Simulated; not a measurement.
# Sc2OsAl: results and run times by method

The system is a crystal of composition Sc2OsAl. A relaxation of cell and atoms at the r²SCAN level (4 atoms, 12×12×12 k mesh) finished in 55 s, on 1 thread of an Arm Neoverse V2. Every run below took under a minute.

Starting cell: 4 atoms, space group Fm-3m, edges of 4.638 Å, angles of 60°, 17.63 Å³ per atom. Relaxations of cell and atoms, run with an electronic-structure code. Settings: a 12×12×12 k mesh; no spin polarisation. Each run used 1 thread of an Arm Neoverse V2.

| Method | Basis | Relaxed volume (Å³/atom) | Gap (eV) | Wall time |
| --- | --- | --- | --- | --- |
| PBE | PAW, 420 eV | 17.75 | none | 26 s |
| r²SCAN | PAW, 500 eV | 17.57 | none | 55 s |

No cost ratio is given, since the runs differ in settings.

The r²SCAN run was launched with `dft run input.yaml --threads 1 --pin off --max-ram 2560MiB --backend cpu --events-out ev --progress --plain --runs-dir out`.

Each time is the wall time of a single run on a host shared with other jobs, which makes it rough. The program was a development build of December 2026, and later builds may differ in speed. Results belong to these settings; their convergence is not shown here.
